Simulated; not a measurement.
# KBF3 at 11 levels of theory: results, times and hardware

KBF3 has 5 atoms, and is taken here with a charge of +1 and with spin multiplicity 1. A run at the CCSD(T)/def2-TZVPPD level (193 basis functions) finished in 57 s, on 4 threads of an Arm Neoverse V1. Every run below took under a minute.

Neighbour distances: K–F 2.68 Å, B–F 1.30 to 1.35 Å. Single points, computed with an electronic-structure code. Each run used 4 threads of an Arm Neoverse V1.

| Method | Basis | Energy (hartree) | Correlation energy (hartree) | HOMO–LUMO gap (eV) | Wall time | Notes |
| --- | --- | --- | --- | --- | --- | --- |
| BLYP-D4 | def2-TZVPPD (193 functions) | −924.44217 | – | – | 1.8 s |  |
| PBE-D4 | def2-TZVPPD (193 functions) | −923.92666 | – | – | 1.4 s |  |
| B97M-V | def2-TZVPPD (193 functions) | −924.22161 | – | – | 5.5 s |  |
| r²SCAN-D4 | def2-TZVPPD (193 functions) | −924.29901 | – | – | 2.9 s |  |
| HF | STO-3G (33 functions) | −911.70281 | – | – | 0.10 s |  |
| B3LYP-D4 | def2-TZVPPD (193 functions) | −924.48953 | – | – | 2.3 s |  |
| HSE06-D4 | def2-TZVPPD (193 functions) | −923.95947 | – | – | 2.0 s |  |
| PBE0-D4 | def2-TZVPPD (193 functions) | −923.98097 | – | 10.87 | 2.1 s |  |
| B2PLYP | def2-TZVPPD (193 functions) | −924.14957 | – | – | 3.9 s | 9 frozen orbitals |
| MP2 | def2-QZVPPD (331 functions) | −923.49902 | −1.11403 | – | 7.5 s | 9 frozen orbitals |
| CCSD(T) | def2-TZVPPD (193 functions) | −923.38986 | −1.03033 | – | 57 s | 9 frozen orbitals |

On like hardware and at like settings, PBE0-D4/def2-TZVPPD took about 1.6 times as long as PBE-D4/def2-TZVPPD, B2PLYP/def2-TZVPPD about 2.9 times and CCSD(T)/def2-TZVPPD about 42 times. No ratio to PBE-D4/def2-TZVPPD is drawn for MP2/def2-QZVPPD, since the runs differ in settings.

The CCSD(T)/def2-TZVPPD run was launched with `dft run in.yaml --threads 4 --pin off --events-out ev --progress --plain --max-ram 9574MiB`.

Each time is the wall time of a single run on a shared host, where other jobs can slow it. The program was a development build of December 2026, and later builds may differ in speed. Unless noted, its times include a search for a lower state from other starts. The results hold for the settings shown, and need not be converged.
